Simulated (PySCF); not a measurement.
# The cost of calculations on C2H7BS2

C2H7BS2 (SMILES CSBSC) has 12 atoms, and is taken here as neutral and with spin multiplicity 1. An NMR calculation at the PBE0/pcSseg-1 level (134 basis functions) took 9.9 s in PySCF, on 1 thread of an Arm Neoverse V1.

Neighbour distances: C–S 1.81 to 1.82 Å, B–S 1.78 to 1.79 Å, C–H 1.10 Å, B–H 1.21 Å. NMR calculations, computed with PySCF 2.14.0 (with in-house routines). Settings: density fitting. Each run used 1 thread of an Arm Neoverse V1.
- PBE0 (pcSseg-1, 134 functions; continuum solvent, tetrahydrofuran): 9.9 s; mean C shielding 167.2 ppm, mean H shielding 28.28 ppm, HOMO–LUMO gap 6.31 eV
- mPW1PW91 (pcSseg-2, 292 functions): 48 s; mean C shielding 165.6 ppm, mean H shielding 28.39 ppm, HOMO–LUMO gap 6.21 eV

No cost ratio is given, since the runs differ in settings.

Each time is the wall time of a single run on a shared host, where other jobs can slow it. Results belong to these settings; their convergence is not shown here.
